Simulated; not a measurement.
# Timings for Ge2SiH8O: r²SCAN, CCSD(T) and more

Ge2SiH8O (SMILES [OH][GeH2][SiH2][GeH3]) has 12 atoms, and is taken here as neutral and with spin multiplicity 1. A run at the CCSD(T)/def2-SVP level (136 basis functions) needed 47 s, on 2 threads of an Intel Xeon at 2.5 GHz (Skylake/Cascade Lake). Every run below took under a minute.

Neighbour distances include: Ge–Si 2.38 to 2.39 Å, Ge–O 1.79 Å, Ge–H 1.53 to 1.55 Å, Si–H 1.50 Å. Single points, computed with an electronic-structure code. Each run used 2 threads of an Intel Xeon at 2.5 GHz (Skylake/Cascade Lake).

| Method | Basis | Energy (hartree) | Correlation energy (hartree) | Wall time | Notes |
| --- | --- | --- | --- | --- | --- |
| MP2 | def2-TZVPP (281 functions) | −4520.14727 | −0.89617 | 22 s | 24 frozen orbitals |
| CCSD(T) | def2-SVP (136 functions) | −4519.34254 | −0.82392 | 47 s | 24 frozen orbitals |

No cost ratio is given, since the runs differ in settings.

Another geometry was used too. Neighbour distances include: Ge–Si 2.33 to 2.34 Å, Ge–O 1.76 Å, Ge–H 1.50 to 1.53 Å, Si–H 1.47 Å. Single point, run with an electronic-structure code. Settings: def2-SVP (136 functions); no search from other starts. r²SCAN-D4 took 4.5 s on 2 threads of an Intel Xeon at 2.5 GHz (Skylake/Cascade Lake). Result: energy −4522.78774 hartree, HOMO–LUMO gap 5.90 eV.

The CCSD(T)/def2-SVP run was launched with `dft run input.yaml --threads 2 --pin off --max-ram 5220MiB --events-out events.jsonl --progress --plain --runs-dir runs`.

Times are wall-clock times, each measured once on a host shared with other jobs, which makes it rough. The times of the program are those of a development build of December 2026. Unless noted, its times include a search for a lower state from other starts. Results belong to these settings; their convergence is not shown here.
